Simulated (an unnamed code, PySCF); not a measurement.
The cost of calculations on CH8ClPSi2

CH8ClPSi2 (SMILES P[SiH2]C[SiH2]Cl) has 13 atoms, and is taken here as neutral and with spin multiplicity 1. A run at the CCSD(T)/def2-SVP level (126 basis functions) finished in the unnamed code, on 2 threads of an Intel Xeon at 2.7 GHz.

Neighbour distances include: Si–Cl 2.01 Å, Si–P 2.24 Å, Si–C 1.90 to 1.91 Å, P–H 1.38 Å. Single points with forces, run with PySCF 2.14.0. Settings: def2-SVP (126 functions). Each one ran with 1 thread of an Intel Xeon at 2.5 GHz (Skylake/Cascade Lake).

Method  Energy (hartree)  Correlation energy (hartree)  HOMO–LUMO gap (eV)  Dipole (D)  Wall time  Notes
HF      −1420.22913       –                             13.82               0.75        63 s
B3LYP   −1423.12038       –                             7.57                0.67        2.7 min
PBE0    −1422.47095       –                             7.95                0.65        3.0 min
MP2     −1420.82462       −0.59548                      –                   –           2.4 min    21 frozen orbitals

No ratio to HF is drawn for B3LYP, PBE0 or MP2, because of possibly different loads on the hosts. A busy host probably lengthened the runs of PBE0 and MP2.

Another geometry was used too. Neighbour distances include: Si–Cl 2.09 Å, Si–P 2.28 Å, Si–C 1.87 to 1.89 Å, P–H 1.43 Å. Single points, run with the unnamed code. Each one ran with 2 threads of an Intel Xeon at 2.7 GHz.

Method   Basis                       Energy (hartree)  Correlation energy (hartree)  Notes
MP2      def2-TZVPP (311 functions)  −1421.53318       −0.77358                      21 frozen orbitals
CCSD(T)  def2-SVP (126 functions)    −1420.92783       −0.69587                      21 frozen orbitals

The CCSD(T)/def2-SVP run was launched with:
    dft run input.yaml --threads 2 --pin off --max-ram 4350MiB --events-out events.jsonl --progress --plain --runs-dir runs

Each time is the wall time of a single run on a shared host, where other jobs can slow it. The results hold for the settings shown, and need not be converged.
